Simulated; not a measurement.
# What PBEsol and r²SCAN cost for V2Bi

The system is a crystal of composition V2Bi. A relaxation of cell and atoms at the r²SCAN level (6 atoms, 12×12×6 k mesh) finished in 19 min, on 1 thread of an Arm Neoverse N1.

Starting cell: 6 atoms, space group P6_3/mmc, edges of 4.859, 4.859 and 6.084 Å, angles of 90°, 90° and 120°, 20.73 Å³ per atom. Relaxation of cell and atoms, computed with an electronic-structure code. Further output: populations. Settings: plane waves to 500 eV with PAW; a 12×12×6 k mesh; spin-polarised. r²SCAN took 19 min on 1 thread of an Arm Neoverse N1. Result: relaxed volume 20.74 Å³/atom, no gap, net moment 13.82 μB.

Starting cell: 6 atoms, space group P6_3/mmc, edges of 5.622, 5.622 and 6.781 Å, angles of 90°, 90° and 120°, 30.94 Å³ per atom. Relaxation of cell and atoms, computed with an electronic-structure code. Further output: populations. Settings: plane waves to 420 eV with PAW; a 6×6×4 k mesh; spin-polarised. PBEsol took 9.1 min on 1 thread of an Arm Neoverse N1. Result: relaxed volume 16.93 Å³/atom, no gap, net moment 2.33 μB.

The r²SCAN run was launched with `dft run input.yaml --threads 1 --pin off --max-ram 2560MiB --backend cpu --events-out ev --progress --plain --runs-dir out`.

Times are wall-clock times, each measured once on a host shared with other jobs, which makes it rough. The program was a development build of December 2026, and later builds may differ in speed. With spin, its times can include a search for a lower state. Some runs may not have reached the lowest state. Results belong to these settings; their convergence is not shown here.
